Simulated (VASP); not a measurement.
# LaF2: results and run times by method

The system is a slab of composition LaF2. A run at the r²SCAN level (3 atoms, 12×12×1 k mesh) finished in 79 min in VASP, with 1 MPI rank on an Intel Xeon.

Cell: 3 atoms, edges of 3.699, 3.699 and 32.000 Å, angles of 90°, 90° and 120°. Single points with forces, stress and populations, run with VASP 6.6.1. Settings: spin-polarised. Each one ran with 1 MPI rank on an Intel Xeon.
- PBE-D3(BJ) (plane waves to 520 eV with PAW (F, La); 15×15×1 mesh): 21 min; gap 0.60 eV, largest force 0.006 eV/Å, net moment 1.00 μB
- r²SCAN (plane waves to 580 eV with PAW (F, La); 12×12×1 mesh): 79 min; gap 1.11 eV, largest force 0.122 eV/Å, net moment 1.00 μB

No cost ratio is given, since the runs differ in settings. The time of r²SCAN includes a first step with PBE, which took 17 min.

Each step of the r²SCAN run was launched with `mpirun -np 1 vasp_std > vasp.out`.

Each time is the wall time of a single run on a host shared with other jobs, which makes it rough. Gaps lie between the cell's highest filled and lowest empty level on the k mesh. The results hold for the settings shown, and need not be converged.
